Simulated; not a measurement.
# How long does CCSD(T) take for C2H8BBrGaN?

C2H8BBrGaN (SMILES C[N](C)[GaH][BH]Br) has 14 atoms, and is taken here as neutral and with spin multiplicity 1. A run at the CCSD(T)/def2-TZVPP level (332 basis functions) finished in 26 s, on one NVIDIA H100 GPU and 2 threads of an AMD EPYC 7R13 (Zen 3).

Neighbour distances include: B–Br 1.91 Å, Ga–N 1.83 Å, Ga–B 2.09 Å, C–N 1.44 Å. Single points, computed with an electronic-structure code. Each run used one NVIDIA H100 GPU and 2 threads of an AMD EPYC 7R13 (Zen 3).

| Method | Basis | Energy (hartree) | Correlation energy (hartree) | HOMO–LUMO gap (eV) | Dipole (D) | Wall time | Notes |
| --- | --- | --- | --- | --- | --- | --- | --- |
| LDA | def2-TZVPP (332 functions) | −4651.62269 | – | 1.92 | – | 3.1 s |  |
| revPBE-D4 | def2-TZVPP (332 functions) | −4659.33030 | – | 2.01 | – | 3.3 s |  |
| B97M-V | def2-TZVPP (332 functions) | −4658.88198 | – | 2.33 | – | 5.5 s |  |
| r²SCAN-D4 | def2-TZVPP (332 functions) | −4659.58666 | – | 2.30 | 1.82 | 4.4 s | also forces |
| HSE06-D4 | def2-TZVPP (332 functions) | −4658.96004 | – | 3.03 | – | 6.5 s |  |
| PBE0-D4 | def2-TZVPP (332 functions) | −4658.96667 | – | 3.80 | – | 3.5 s |  |
| r²SCANh-D4 | def2-TZVPP (332 functions) | −4659.56855 | – | 2.97 | – | 8.0 s |  |
| PBE-QIDH | def2-TZVPP (332 functions) | −4658.28906 | – | – | – | 10 s | 22 frozen orbitals |
| MP2 | def2-QZVPP (646 functions) | −4657.13424 | −1.77848 | – | – | 9.0 s | 22 frozen orbitals |
| RPA@PBE | def2-TZVPP (332 functions) | −4657.05633 | −1.89057 | – | – | 6.0 s | 22 frozen orbitals |
| CCSD(T) | def2-TZVPP (332 functions) | −4656.52082 | −1.26214 | – | – | 26 s | 22 frozen orbitals |

No ratio to LDA/def2-TZVPP is drawn for the higher levels, because of different settings or a GPU on a shared host.

The CCSD(T)/def2-TZVPP run was launched with `dft run in.yaml --threads 2 --pin off --events-out ev --progress --plain --max-ram 32768MiB --backend cuda --devices 0, --max-vram 18GiB`.

Each time is the wall time of a single run on a shared host, where other jobs can slow it. Other jobs may have used the GPU too. The program was a development build of December 2026, and later builds may differ in speed. Unless noted, its times include a search for a lower state from other starts. The results hold for the settings shown, and need not be converged.
